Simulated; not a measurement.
CH2BLiMg: results and run times by method

CH2BLiMg has 6 atoms, and is taken here as neutral and with spin multiplicity 3, which need not be its ground state. A run at the r²SCAN-D4/def2-SVP level (65 basis functions) took 8.5 s, on 1 thread of an Intel Xeon at 2.5 GHz (Skylake/Cascade Lake). Every run below took under ten seconds.

Neighbour distances include: Mg–C 2.16 Å, Mg–B 2.72 Å, B–C 1.40 Å, Li–C 2.37 Å. Single points, run with an electronic-structure code. Settings: unrestricted. Hardware for each run: 1 thread of an Intel Xeon at 2.5 GHz (Skylake/Cascade Lake).

Method     Basis                    Energy (hartree)  Wall time  Notes
r²SCAN-D4  def2-SVP (65 functions)  −271.46111        8.5 s      no search from other starts
HF         STO-3G (26 functions)    −267.23337        6.3 s

No ratio is drawn from the two times, since the runs differ in settings. ⟨S²⟩ of the unrestricted determinant reaches 2.55, against 2.00 for a pure spin state. A busy host probably lengthened the run of HF/STO-3G.

The r²SCAN-D4/def2-SVP run was launched with:
    dft run input.yaml --threads 1 --pin off --max-ram 2610MiB --events-out events.jsonl --progress --plain --runs-dir runs

Each time is the wall time of a single run on a host shared with other jobs, which makes it rough. The program was a development build of December 2026, and later builds may differ in speed. Unless noted, its times include a search for a lower state from other starts. The results hold for the settings shown, and need not be converged.
